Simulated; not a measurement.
# C3H4ClFO: results and run times by method

C3H4ClFO (SMILES OCC(F)=CCl) has 10 atoms, and is taken here as neutral and with spin multiplicity 1. A run at the CCSD(T)/def2-TZVPP level (253 basis functions) took 4.1 min, on 4 threads of an Arm Neoverse V1.

Neighbour distances include: C–Cl 1.71 Å, C–F 1.34 Å, C–O 1.41 Å, C–C 1.32 to 1.49 Å. Single points, computed with an electronic-structure code. Each one ran with 4 threads of an Arm Neoverse V1.

| Method | Basis | Energy (hartree) | Correlation energy (hartree) | HOMO–LUMO gap (eV) | Dipole (D) | Wall time | Notes |
| --- | --- | --- | --- | --- | --- | --- | --- |
| PBE-D4 | def2-TZVPP (253 functions) | −751.59128 | – | 4.97 | 1.38 | 2.7 s | also forces |
| r²SCAN-D4 | def2-TZVPP (253 functions) | −751.91766 | – | 5.41 | 1.49 | 5.5 s | also forces |
| PBE0-D4 | def2-TZVPP (253 functions) | −751.63416 | – | 7.18 | – | 3.2 s |  |
| ωB97M-V | def2-TZVPP (253 functions) | −751.97572 | – | 11.44 | 1.50 | 11 s | also forces |
| ωB97X-V | def2-TZVPP (253 functions) | −751.93189 | – | 11.71 | – | 8.0 s |  |
| B2PLYP | def2-TZVPP (253 functions) | −751.75685 | – | – | – | 6.0 s | 10 frozen orbitals |
| MP2 | def2-QZVPP (475 functions) | −751.10714 | −1.25348 | – | – | 25 s | 10 frozen orbitals |
| CCSD(T) | def2-TZVPP (253 functions) | −751.07150 | −1.24360 | – | – | 4.1 min | 10 frozen orbitals |

On like hardware and at like settings, r²SCAN-D4/def2-TZVPP took about 2.1 times as long as PBE-D4/def2-TZVPP, and ωB97M-V/def2-TZVPP about 4.1 times. No ratio to PBE-D4/def2-TZVPP is drawn for the other higher levels, since the runs differ in settings.

The CCSD(T)/def2-TZVPP run was launched with `dft run in.yaml --threads 4 --pin off --events-out ev --progress --plain --max-ram 10444MiB`.

Each time is the wall time of a single run on a shared host, where other jobs can slow it. The times of the program are those of a development build of December 2026. Unless noted, its times include a search for a lower state from other starts. Results belong to these settings; their convergence is not shown here.
